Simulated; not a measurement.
# How long does PBE0 take for C3HF2?

C3HF2 (SMILES [C-]#CC(F)F) has 6 atoms, and is taken here with a charge of −1 and with spin multiplicity 3, which need not be its ground state. A run at the PBE0/def2-TZVPD level (200 basis functions) took 58 s, on 2 threads of an Arm Neoverse V1. Every run below took under a minute.

Neighbour distances: C–F 1.40 Å, C–C 1.25 to 1.43 Å, C–H 1.10 Å. Single point, computed with an electronic-structure code. Settings: def2-TZVPD (200 functions); unrestricted. PBE0 took 58 s on 2 threads of an Arm Neoverse V1. Result: energy −314.17102 hartree.

Another geometry was used too. Neighbour distances: C–F 1.42 Å, C–C 1.23 to 1.43 Å, C–H 1.11 Å. Single point, computed with an electronic-structure code. Settings: def2-SVPD (114 functions); unrestricted; no search from other starts. r²SCAN-D4 took 4.2 s on 2 threads of an Arm Neoverse V1. Result: energy −313.99376 hartree.

The PBE0/def2-TZVPD run was launched with `dft run input.yaml --threads 2 --pin off --max-ram 4350MiB --events-out events.jsonl --progress --plain --runs-dir runs`.

Each time is the wall time of a single run on a shared host, where other jobs can slow it. The times of the program are those of a development build of December 2026. Unless noted, its times include a search for a lower state from other starts. Results belong to these settings; their convergence is not shown here.
